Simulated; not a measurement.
# Timings for AlSOF: r²SCAN, CCSD(T) and more

AlSOF has 4 atoms, and is taken here with a charge of −1 and with spin multiplicity 2. A run at the CCSD(T)/def2-SVPD level (97 basis functions) took 22 s, on 2 threads of an Intel Xeon Platinum 8259CL (Cascade Lake). Every run below took under a minute.

Neighbour distances: Al–S 2.27 Å, S–O 1.82 Å, Al–F 1.73 Å, Al–O 1.78 Å. Single points, computed with an electronic-structure code. Settings: unrestricted. Each run used 2 threads of an Intel Xeon Platinum 8259CL (Cascade Lake).

| Method | Basis | Energy (hartree) | Correlation energy (hartree) | Wall time | Notes |
| --- | --- | --- | --- | --- | --- |
| PBE0 | def2-TZVPD (169 functions) | −815.49651 | – | 7.8 s | also forces |
| MP2 | def2-TZVPPD (179 functions) | −814.70206 | −0.73960 | 10 s | 12 frozen orbitals |
| CCSD(T) | def2-SVPD (97 functions) | −814.16176 | −0.62742 | 22 s | 12 frozen orbitals |

No ratio to PBE0/def2-TZVPD is drawn for MP2/def2-TZVPPD or CCSD(T)/def2-SVPD, since the runs differ in settings.

Another geometry was used too. Neighbour distances: Al–S 2.28 Å, S–O 1.80 Å, Al–F 1.73 Å, Al–O 1.72 Å. Single point, run with an electronic-structure code. Settings: def2-SVPD (97 functions); unrestricted; no search from other starts. r²SCAN-D4 took 2.9 s on 2 threads of an Intel Xeon Platinum 8259CL (Cascade Lake). Result: energy −815.36016 hartree.

The highest filled level lies above zero in at least one run, where the extra charge is then held only by the finite basis.

The CCSD(T)/def2-SVPD run was launched with `dft run input.yaml --threads 2 --pin off --max-ram 4350MiB --events-out events.jsonl --progress --plain --runs-dir runs`.

Times are wall-clock times, each measured once on a shared host, where other jobs can slow it. The times of the program are those of a development build of December 2026. Unless noted, its times include a search for a lower state from other starts. The results hold for the settings shown, and need not be converged.
